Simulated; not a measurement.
# SiN3H: results and run times by method

SiN3H (SMILES N#N.[NH+]#[Si-]) has 5 atoms, and is taken here as neutral and with spin multiplicity 1. A run at the r²SCAN-D4/def2-SVP level (65 basis functions) needed 1.6 s, on 1 thread of an Arm Neoverse V1. Every run below took under ten seconds.

Neighbour distances: Si–N 1.60 Å, N–N 1.11 Å, N–H 1.00 Å. No bond of normal length joins N2 and SiNH, which come within 2.30 Å. Single points, computed with an electronic-structure code. Each run used 1 thread of an Arm Neoverse V1.
- r²SCAN-D4 (def2-SVP, 65 functions; no search from other starts): 1.6 s; energy −453.98290 hartree
- HF (STO-3G, 25 functions): 0.12 s; energy −447.32753 hartree

No ratio is drawn from the two times, since the runs differ in settings.

The r²SCAN-D4/def2-SVP run was launched with `dft run input.yaml --threads 1 --pin off --max-ram 2610MiB --events-out events.jsonl --progress --plain --runs-dir runs`.

Each time is the wall time of a single run on a host shared with other jobs, which makes it rough. The program was a development build of December 2026, and later builds may differ in speed. Unless noted, its times include a search for a lower state from other starts. Results belong to these settings; their convergence is not shown here.
